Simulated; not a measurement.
# What MP2 and CCSD(T) cost for AgSnH2O

AgSnH2O (SMILES [OH+]1[Ag-][SnH]1) has 5 atoms, and is taken here as neutral and with spin multiplicity 2. A run at the CCSD(T)/def2-SVP level (81 basis functions) finished in 2.5 min, on 1 thread of an AMD EPYC (Zen 3).

Neighbour distances include: Ag–Sn 2.87 Å, Sn–O 2.13 Å, Ag–O 2.43 Å, Sn–H 1.79 Å. Single points, run with an electronic-structure code. Settings: unrestricted; core potential. Each one ran with 1 thread of an AMD EPYC (Zen 3).

| Method | Basis | Energy (hartree) | Correlation energy (hartree) | Wall time | Notes |
| --- | --- | --- | --- | --- | --- |
| MP2 | def2-TZVPP (165 functions) | −436.75900 | −1.22786 | 44 s | 5 frozen orbitals |
| CCSD(T) | def2-SVP (81 functions) | −436.04177 | −0.65043 | 2.5 min | 5 frozen orbitals |

No ratio is drawn from the two times, since the runs differ in settings.

The CCSD(T)/def2-SVP run was launched with `dft run input.yaml --threads 1 --pin off --max-ram 2610MiB --events-out events.jsonl --progress --plain --runs-dir runs`.

Times are wall-clock times, each measured once on a shared host, where other jobs can slow it. The program was a development build of December 2026, and later builds may differ in speed. Unless noted, its times include a search for a lower state from other starts. The results hold for the settings shown, and need not be converged.
